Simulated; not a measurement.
# Si2NH2 at 3 levels of theory: results, times and hardware

Si2NH2 (SMILES [Si]=N[SiH2]) has 5 atoms, and is taken here as neutral and with spin multiplicity 2. A run at the CCSD(T)/def2-TZVP level (117 basis functions) took 51 s, on 1 thread of an Intel Xeon at 2.5 GHz (Skylake/Cascade Lake). Every run below took under a minute.

Neighbour distances: Si–N 1.59 to 1.70 Å, Si–H 1.50 Å. Single points, run with an electronic-structure code. Settings: unrestricted. Each one ran with 1 thread of an Intel Xeon at 2.5 GHz (Skylake/Cascade Lake).

| Method | Basis | Energy (hartree) | Correlation energy (hartree) | Dipole (D) | Wall time | Notes |
| --- | --- | --- | --- | --- | --- | --- |
| PBE0 | def2-TZVPD (141 functions) | −634.62780 | – | 1.46 | 12 s | also forces |
| CCSD(T) | def2-TZVP (117 functions) | −633.93101 | −0.43872 | – | 51 s | 11 frozen orbitals |

No ratio is drawn from the two times, since the runs differ in settings.

Another geometry was used too. Neighbour distances: Si–N 1.64 to 1.65 Å, Si–H 1.45 Å. Single point, computed with an electronic-structure code. Settings: def2-SVP (60 functions); unrestricted; no search from other starts. r²SCAN-D4 took 4.5 s on 1 thread of an Intel Xeon at 2.5 GHz (Skylake/Cascade Lake). Result: energy −634.57978 hartree.

The CCSD(T)/def2-TZVP run was launched with `dft run input.yaml --threads 1 --pin off --max-ram 2610MiB --events-out events.jsonl --progress --plain --runs-dir runs`.

Times are wall-clock times, each measured once on a host shared with other jobs, which makes it rough. The program was a development build of December 2026, and later builds may differ in speed. Unless noted, its times include a search for a lower state from other starts. Results belong to these settings; their convergence is not shown here.
